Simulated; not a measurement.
# How long does CCSD(T) take for MoHOCl3F2?

MoHOCl3F2 has 8 atoms, and is taken here as neutral and with spin multiplicity 1. A run at the CCSD(T)/def2-SVP level (132 basis functions) took 56 s, on 2 threads of an Arm Neoverse V2. Every run below took under a minute.

Neighbour distances: Mo–Cl 2.28 to 3.05 Å, Mo–F 1.84 Å, Mo–O 1.64 Å, Cl–H 1.29 Å. Single points, run with an electronic-structure code. Settings: core potential. Hardware for each run: 2 threads of an Arm Neoverse V2.

| Method | Basis | Energy (hartree) | Correlation energy (hartree) | HOMO–LUMO gap (eV) | Dipole (D) | Wall time | Notes |
| --- | --- | --- | --- | --- | --- | --- | --- |
| PBE0 | def2-SVPD (192 functions) | −1723.16898 | – | 4.52 | 1.38 | 9.9 s | also forces |
| MP2 | def2-TZVPP (289 functions) | −1722.59282 | −1.95637 | – | – | 14 s | 18 frozen orbitals |
| CCSD(T) | def2-SVP (132 functions) | −1721.24345 | −1.47175 | – | – | 56 s | 18 frozen orbitals |

No ratio to PBE0/def2-SVPD is drawn for MP2/def2-TZVPP or CCSD(T)/def2-SVP, since the runs differ in settings.

Another geometry was used too. Neighbour distances: Mo–Cl 2.25 to 2.94 Å, Mo–F 1.77 Å, Mo–O 1.64 Å, Cl–H 1.28 Å. Single point, run with an electronic-structure code. Settings: def2-SVP (132 functions); no search from other starts; core potential. r²SCAN-D4 took 3.9 s on 2 threads of an Arm Neoverse V2. Result: energy −1723.72601 hartree, HOMO–LUMO gap 3.07 eV.

The CCSD(T)/def2-SVP run was launched with `dft run input.yaml --threads 2 --pin off --max-ram 6090MiB --events-out events.jsonl --progress --plain --runs-dir runs`.

Each time is the wall time of a single run on a shared host, where other jobs can slow it. The program was a development build of December 2026, and later builds may differ in speed. Unless noted, its times include a search for a lower state from other starts. The results hold for the settings shown, and need not be converged.
